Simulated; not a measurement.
# What PBEsol and r²SCAN cost for KBrF4

The system is a crystal of composition KBrF4. A relaxation of cell and atoms at the r²SCAN+rVV10 level (6 atoms, 6×6×4 k mesh) finished in 76 s, on 2 threads of an Intel Xeon at 2.5 GHz (Skylake/Cascade Lake).

Starting cell: 6 atoms, space group P4/mmm, edges of 3.942, 3.942 and 5.939 Å, angles of 90°, 15.38 Å³ per atom. Relaxation of cell and atoms, computed with an electronic-structure code. Settings: plane waves to 500 eV with PAW; a 6×6×4 k mesh; no spin polarisation. r²SCAN+rVV10 took 76 s on 2 threads of an Intel Xeon at 2.5 GHz (Skylake/Cascade Lake). Result: relaxed volume 15.30 Å³/atom, no gap.

Starting cell: 6 atoms, space group P1, edges of 4.386, 4.507 and 6.172 Å, angles of 90.6°, 89.7° and 91.5°, 20.32 Å³ per atom. Relaxation of cell and atoms, computed with an electronic-structure code. Settings: plane waves to 420 eV with PAW; a 4×4×4 k mesh; no spin polarisation. PBEsol took 4.9 min on 2 threads of an AMD EPYC 7R43 (Zen 3). Result: relaxed volume 19.69 Å³/atom, no gap.

The r²SCAN+rVV10 run was launched with `dft run input.yaml --threads 2 --pin off --max-ram 2211MiB --backend cpu --events-out ev --progress --plain --runs-dir out`.

Times are wall-clock times, each measured once on a shared host, where other jobs can slow it. The program was a development build of December 2026, and later builds may differ in speed. Results belong to these settings; their convergence is not shown here.
